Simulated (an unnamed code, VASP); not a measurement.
# Si16C16F at 4 levels of theory: results, times and hardware

The system is a supercell of composition Si16C16F. A run at the HSE06 level (33 atoms, 1×1×1 shifted k mesh) took 7.1 s in the unnamed code, on one NVIDIA H100 GPU and 2 threads of an AMD EPYC 7R13 (Zen 3).

Cell: 33 atoms, edges of 7.586 Å, angles of 109.5°, 10.18 Å³ per atom. Single points with forces, run with the unnamed code. Settings: spin-polarised; total moment held. Hardware for each run: one NVIDIA H100 GPU and 2 threads of an AMD EPYC 7R13 (Zen 3).

| Method | Basis | k mesh | Gap (eV) | Largest force (eV/Å) | Net moment (μB) | Wall time |
| --- | --- | --- | --- | --- | --- | --- |
| LDA | PAW (an earlier set), 420 eV | 1×1×1 shifted | 0.12 | 0.163 | 1.00 | 4.2 s |
| PBE | PAW (an earlier set), 420 eV | 2×2×2 shifted | none | 0.478 | 1.00 | 6.4 s |
| r²SCAN | PAW (an earlier set), 500 eV | 1×1×1 shifted | 0.20 | 0.311 | 1.00 | 2.6 s |
| HSE06 | PAW (an earlier set), 420 eV | 1×1×1 shifted | 0.73 | 0.434 | 1.00 | 7.1 s |

No ratio to PBE is drawn for r²SCAN or HSE06, since the runs differ in settings. From LDA to HSE06 the gap goes from 0.12 to 0.73 eV. At one k point in this cell, the results of HSE06 may be off.

Cell: 33 atoms, edges of 7.586 Å, angles of 109.5°, 10.18 Å³ per atom. Its atoms' positions may differ from those above. Single points with forces, stress and populations, computed with VASP 6.6.1. Settings: a 1×1×1 shifted k mesh; spin-polarised; symmetry off; total moment held. Hardware for each run: 1 MPI rank on an Intel Xeon.

| Method | Basis | Pressure (GPa) | Largest force (eV/Å) | Net moment (μB) | Notes |
| --- | --- | --- | --- | --- | --- |
| PBE | PAW (C, F, Si), 520 eV | 6.4 | 0.038 | 1.00 | also fields on a grid |
| r²SCAN | PAW (C, F, Si), 580 eV | 2.5 | 0.281 | 1.00 |  |
| HSE06 | PAW (C, F, Si), 520 eV | 0.6 | 0.380 | 1.00 | PRECFOCK = Fast; also field gradients |

Each step of the HSE06 (VASP) run was launched with `mpirun -np 1 vasp_std > vasp.out`.

Times are wall-clock times, each measured once on a host shared with other jobs, which makes it rough. Other jobs may have used the GPU too. The times of the unnamed code are those of a development build of December 2026. With spin, its times can include a search for a lower state. Gaps lie between the cell's highest filled and lowest empty level on the k mesh. The 1×1×1 and 2×2×2 meshes are coarse, and a denser one would cost more. Results belong to these settings; their convergence is not shown here.
